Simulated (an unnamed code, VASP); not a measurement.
# The cost of calculations on ZnGeSb2

The system is a crystal of composition ZnGeSb2. A run at the HSE06 level (4 atoms, 4×4×4 k mesh) took 15 min in VASP, with 4 MPI ranks on an Intel Xeon Platinum 8488C (Sapphire Rapids).

Cell: 4 atoms, space group P-4m2, edges of 4.329, 4.329 and 6.077 Å, angles of 90°, 28.48 Å³ per atom. Single points with forces and stress, computed with VASP 6.6.1. Settings: a 4×4×4 k mesh; no spin polarisation.

| Method | Basis | Gap (eV) | Pressure (GPa) | Largest force (eV/Å) | Wall time | Hardware |
| --- | --- | --- | --- | --- | --- | --- |
| PBE | PAW (Ge_d, Sb, Zn), 500 eV | none | 2.1 | 0.026 | 48 s | 1 MPI rank, Intel Xeon Platinum 8481C (Sapphire Rapids) |
| r²SCAN | PAW (Ge_d, Sb, Zn), 520 eV | none | 0.3 | 0.019 | 2.3 min | 1 MPI rank, AMD EPYC 7R13 (Zen 3) |
| HSE06 | PAW (Ge_d, Sb, Zn), 410 eV | none | −0.1 | 0.200 | 15 min | 4 MPI ranks, Intel Xeon Platinum 8488C (Sapphire Rapids) |

No ratio to PBE is drawn for r²SCAN or HSE06, since the runs differ in hardware and settings. The times of r²SCAN and HSE06 include a first step with PBE, which took 30 s and 9.6 s.

Starting cell: 4 atoms, space group P-4m2, edges of 4.314, 4.314 and 6.033 Å, angles of 90°, 28.07 Å³ per atom. Relaxation of cell and atoms, computed with the unnamed code. Settings: plane waves to 500 eV with PAW; a 6×6×4 k mesh; no spin polarisation; r²SCAN+rVV10. Result: relaxed volume 28.07 Å³/atom, no gap.

Each step of the HSE06 run was launched with `mpirun -np 4 vasp_std > vasp.out`.

Each time is the wall time of a single run on a host shared with other jobs, which makes it rough. Results belong to these settings; their convergence is not shown here.
